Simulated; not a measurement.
# Timings for BGeHO: PBE, CCSDT(Q) and more

BGeHO has 4 atoms, and is taken here as neutral and with spin multiplicity 1. A run at the CCSDT(Q)/cc-pVDZ level (60 basis functions) needed 30 s, on 1 thread of an Arm Neoverse V1. Every run below took under a minute.

Neighbour distances: Ge–O 1.62 Å, B–Ge 1.88 Å, B–H 1.18 Å. Single points, computed with an electronic-structure code. Settings: cc-pVDZ (60 functions). Each run used 1 thread of an Arm Neoverse V1.

| Method | Energy (hartree) | Correlation energy (hartree) | Dipole (D) | Wall time | Notes |
| --- | --- | --- | --- | --- | --- |
| PBE | −2177.08604 | – | – | 20 s | unrestricted |
| r²SCAN | −2177.45435 | – | 2.26 | 50 s | unrestricted; also forces |
| HF | −2175.31906 | – | – | 7.5 s | unrestricted |
| B3LYP | −2177.55730 | – | – | 17 s | unrestricted |
| BHLYP | −2177.42881 | – | – | 12 s | unrestricted |
| CAM-B3LYP | −2177.57767 | – | – | 13 s | unrestricted |
| B2PLYP | −2177.00232 | – | – | 22 s | 16 frozen orbitals; unrestricted |
| MP2 | −2175.68100 | −0.38999 | – | 3.3 s | no frozen orbitals |
| RPA@PBE | −2175.83470 | −0.56416 | – | 26 s | 16 frozen orbitals; unrestricted |
| CCSD(T) | −2175.68328 | −0.39228 | – | 7.0 s | 16 frozen orbitals; also forces |
| CCSDT(Q) | −2175.68888 | −0.39787 | – | 30 s | 16 frozen orbitals |

On like hardware and at like settings, CCSDT(Q) took about 9.2 times as long as MP2. No ratio to MP2 is drawn for RPA@PBE or CCSD(T), since the runs differ in settings. ⟨S²⟩ of the unrestricted determinant reaches 1.01, against 0.00 for a pure spin state. CCSDT(Q) lies 5.60 millihartree below CCSD(T).

The CCSDT(Q) run was launched with `dft run in.yaml --threads 1 --pin off --events-out ev --progress --plain --max-ram 2393MiB`.

Times are wall-clock times, each measured once on a host shared with other jobs, which makes it rough. The times of the program are those of a development build of December 2026. Unless noted, its times include a search for a lower state from other starts. Results belong to these settings; their convergence is not shown here.
